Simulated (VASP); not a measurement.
# AmO3 at 2 levels of theory: results, times and hardware

The system is a crystal of composition AmO3. A run at the r²SCAN+U level (4 atoms, 6×6×6 k mesh) took 5.2 min in VASP, with 1 MPI rank on an Intel Xeon Platinum 8559C (Emerald Rapids).

Cell: 4 atoms, space group Pm-3m, edges of 4.155 Å, angles of 90°, 17.93 Å³ per atom. Single point with populations, computed with VASP 6.6.1. Settings: plane waves to 800 eV with PAW (Am, O); a 6×6×6 k mesh; spin-polarised. r²SCAN+U (U = 1 eV on Am) took 5.2 min with 1 MPI rank on an Intel Xeon Platinum 8559C (Emerald Rapids). Result: no gap, pressure 0.0 GPa, net moment 3.00 μB.

The time of r²SCAN+U includes a first step with PBE, which took 86 s.

Another cell: 4 atoms, edges of 4.200 Å, angles of 90°, 90° and 89.4°, 18.52 Å³ per atom. Single point with forces, stress and populations, computed with VASP 6.6.1. Settings: plane waves to 600 eV with PAW (Am, O); an 8×8×8 k mesh; spin-polarised. PBEsol took 9.7 min with 1 MPI rank on an Intel Xeon Platinum 8375C (Ice Lake). Result: no gap, pressure −9.5 GPa, net moment 3.00 μB.

Each step of the r²SCAN+U run was launched with `mpirun -np 1 vasp_std > vasp.out`.

Each time is the wall time of a single run on a shared host, where other jobs can slow it. Some runs may not have reached the lowest state. The results hold for the settings shown, and need not be converged.
